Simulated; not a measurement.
# How long does HSE06 take for W5S10?

The system is a sheet of composition W5S10. A run at the HSE06 level (15 atoms, 6×6×1 k mesh) needed 91 s, on 8 threads of an Intel Xeon 6975P-C (Granite Rapids).

Cell: 15 atoms, edges of 3.153, 3.153 and 79.360 Å, angles of 90°, 90° and 120°. Single points, computed with an electronic-structure code. Settings: no spin polarisation. Hardware for each run: 8 threads of an Intel Xeon 6975P-C (Granite Rapids).

| Method | Basis | k mesh | Gap (eV) | Wall time | Notes |
| --- | --- | --- | --- | --- | --- |
| PBE | PAW, 420 eV | 10×10×1 | 1.06 | 6.1 s |  |
| r²SCAN | PAW, 500 eV | 10×10×1 | 1.17 | 15 s | also fields on a grid |
| HSE06 | PAW, 420 eV | 6×6×1 | 1.52 | 91 s |  |

No ratio to PBE is drawn for r²SCAN or HSE06, since the runs differ in settings.

The HSE06 run was launched with `dft run input.yaml --threads 8 --pin off --max-ram 32768MiB --backend cpu --events-out ev --progress --plain --runs-dir out`.

Times are wall-clock times, each measured once on a host shared with other jobs, which makes it rough. The times of the program are those of a development build of December 2026. Gaps are read on the k mesh, which can miss the band edges. The results hold for the settings shown, and need not be converged.
